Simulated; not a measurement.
# CH5BOSi: results and run times by method

CH5BOSi (SMILES C=BO[SiH3]) has 9 atoms, and is taken here as neutral and with spin multiplicity 1. A run at the CCSD(T)/def2-TZVPP level (205 basis functions) finished in 79 s, on 2 threads of an Arm Neoverse V1. Every run below took under five minutes.

Neighbour distances include: Si–O 1.67 Å, B–O 1.31 Å, B–C 1.39 Å, Si–H 1.48 Å. Single points, computed with an electronic-structure code. Settings: def2-TZVPP (205 functions). Each run used 2 threads of an Arm Neoverse V1.

| Method | Energy (hartree) | Correlation energy (hartree) | HOMO–LUMO gap (eV) | Wall time | Notes |
| --- | --- | --- | --- | --- | --- |
| PBE-D4 | −430.43777 | – | – | 2.7 s |  |
| r²SCAN-D4 | −430.66229 | – | – | 5.5 s |  |
| B3LYP-D4 | −430.81334 | – | – | 3.0 s |  |
| PBE0-D4 | −430.47910 | – | 5.41 | 3.3 s |  |
| ωB97M-V | −430.68898 | – | – | 11 s |  |
| CCSD(T) | −430.03419 | −0.67027 | – | 79 s | 8 frozen orbitals |

On like hardware and at like settings, r²SCAN-D4 took about 2.1 times as long as PBE-D4, ωB97M-V about 4.0 times and CCSD(T) about 30 times.

Neighbour distances at the start include: Si–O 1.61 Å, B–O 1.28 Å, B–C 1.39 Å, Si–H 1.46 to 1.47 Å. Geometry optimisations, computed with an electronic-structure code.

| Method | Basis | Energy (hartree) | Dipole (D) | Wall time | Hardware | Notes |
| --- | --- | --- | --- | --- | --- | --- |
| r²SCAN-D4 | STO-3G (29 functions) | −425.40954 | 3.30 | 1.7 min | 1 thread, Arm Neoverse N1 | unrestricted |
| PBE0-D4 | def2-TZVP (160 functions) | −430.47786 | 2.63 | 62 s | 2 threads, Arm Neoverse V1 |  |

No ratio is drawn from the two times, since the runs differ in hardware and settings.

The CCSD(T)/def2-TZVPP run was launched with `dft run in.yaml --threads 2 --pin off --events-out ev --progress --plain --max-ram 4352MiB`.

Times are wall-clock times, each measured once on a shared host, where other jobs can slow it. The times of the program are those of a development build of December 2026. Unless noted, its times include a search for a lower state from other starts. The results hold for the settings shown, and need not be converged.
